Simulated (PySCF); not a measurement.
# Timings for C5H14P2: KT2 and PBE0

C5H14P2 (SMILES CCCP(C)CP) has 21 atoms, and is taken here as neutral and with spin multiplicity 1. An NMR calculation at the PBE0/pcSseg-1 level (203 basis functions) needed 32 s in PySCF, on 1 thread of an Arm Neoverse V1. Every run below took under a minute.

Neighbour distances: C–P 1.85 to 1.87 Å, C–C 1.52 Å, P–H 1.43 Å, C–H 1.10 Å. NMR calculations, run with PySCF 2.14.0 (with in-house routines). Settings: pcSseg-1 (203 functions); density fitting. Hardware for each run: 1 thread of an Arm Neoverse V1.
- KT2: 49 s; mean C shielding 162.5 ppm, mean H shielding 29.71 ppm, HOMO–LUMO gap 4.97 eV
- PBE0 (also field gradients): 32 s; mean C shielding 165.2 ppm, mean H shielding 29.86 ppm, HOMO–LUMO gap 6.98 eV

No cost ratio is given, since the runs differ in settings.

Times are wall-clock times, each measured once on a host shared with other jobs, which makes it rough. The results hold for the settings shown, and need not be converged.
